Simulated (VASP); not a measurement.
# NdTl at 3 levels of theory: results, times and hardware

The system is a crystal of composition NdTl. A run at the r²SCAN level (2 atoms, 7×7×7 k mesh) needed 3.3 min in VASP, with 1 MPI rank on an Intel Xeon Platinum 8488C (Sapphire Rapids). Every run below took under five minutes.

Cell: 2 atoms, space group Pm-3m, edges of 3.848 Å, angles of 90°, 28.49 Å³ per atom. Single points, computed with VASP 6.6.1.
- LDA+U (plane waves to 600 eV with PAW (Nd, Tl_d); 8×8×8 mesh; U = 4 eV on Nd; no spin polarisation): 25 s with 1 MPI rank on an Intel Xeon; no gap, pressure −3.4 GPa
- PBE (plane waves to 520 eV with PAW (Nd, Tl_d); 9×9×9 mesh; spin-polarised; also populations): 68 s with 1 MPI rank on an Intel Xeon 6975P-C (Granite Rapids); no gap, pressure 3.6 GPa, net moment 4.00 μB
- r²SCAN (plane waves to 800 eV with PAW (Nd, Tl_d); 7×7×7 mesh; spin-polarised; also populations): 3.3 min with 1 MPI rank on an Intel Xeon Platinum 8488C (Sapphire Rapids); no gap, pressure 3.6 GPa, net moment 4.09 μB

No ratio to PBE is drawn for r²SCAN, since the runs differ in hardware and settings. The time of r²SCAN includes a first step with PBE, which took 58 s.

Each step of the r²SCAN run was launched with `mpirun -np 1 vasp_std > vasp.out`.

Times are wall-clock times, each measured once on a shared host, where other jobs can slow it. Some runs may not have reached the lowest state. The results hold for the settings shown, and need not be converged.
